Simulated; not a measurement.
# Si2H3SO at 2 levels of theory: results, times and hardware

Si2H3SO (SMILES O=[Si]S[SiH3]) has 7 atoms, and is taken here as neutral and with spin multiplicity 2. A run at the r²SCAN-D4/def2-SVP level (83 basis functions) finished in 2.8 s, on 2 threads of an Arm Neoverse V1.

Neighbour distances: Si–S 2.16 to 2.17 Å, Si–O 1.51 Å, Si–H 1.45 Å. Single points, computed with an electronic-structure code. Settings: unrestricted. Each run used 2 threads of an Arm Neoverse V1.

| Method | Basis | Energy (hartree) | Wall time | Notes |
| --- | --- | --- | --- | --- |
| r²SCAN-D4 | def2-SVP (83 functions) | −1053.73509 | 2.8 s | no search from other starts |
| HF | STO-3G (35 functions) | −1039.94215 | 0.70 s |  |

No ratio is drawn from the two times, since the runs differ in settings.

The r²SCAN-D4/def2-SVP run was launched with `dft run input.yaml --threads 2 --pin off --max-ram 4350MiB --events-out events.jsonl --progress --plain --runs-dir runs`.

Each time is the wall time of a single run on a shared host, where other jobs can slow it. The times of the program are those of a development build of December 2026. Unless noted, its times include a search for a lower state from other starts. Results belong to these settings; their convergence is not shown here.
